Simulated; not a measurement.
# YbSn at 2 levels of theory: results, times and hardware

The system is a periodic cell of composition YbSn. A run at the r²SCAN level (32 atoms, 3×3×3 k mesh) needed 60 s, on 8 threads of an Arm Neoverse V2.

Cell: 32 atoms, space group P4/mmm, edges of 9.638, 9.638 and 11.067 Å, angles of 115.8°, 115.8° and 90°, 25.31 Å³ per atom. Single point with forces and stress, run with an electronic-structure code. Settings: plane waves to 420 eV with PAW; a 3×3×3 k mesh; no spin polarisation. PBEsol took 34 s on 8 threads of an Arm Neoverse V1. Result: no gap, pressure 0.2 GPa.

Another cell: 32 atoms, space group P4/mmm, edges of 9.780, 9.780 and 11.186 Å, angles of 115.9°, 115.9° and 90°, 26.28 Å³ per atom. Single point with forces, stress and fields on a grid, run with an electronic-structure code. Settings: plane waves to 500 eV with PAW; a 3×3×3 k mesh; no spin polarisation. r²SCAN took 60 s on 8 threads of an Arm Neoverse V2. Result: no gap, pressure 0.3 GPa.

The r²SCAN run was launched with `dft run input.yaml --threads 8 --pin off --max-ram 14336MiB --backend cpu --events-out ev --progress --plain --runs-dir out`.

Each time is the wall time of a single run on a host shared with other jobs, which makes it rough. The times of the program are those of a development build of December 2026. Results belong to these settings; their convergence is not shown here.
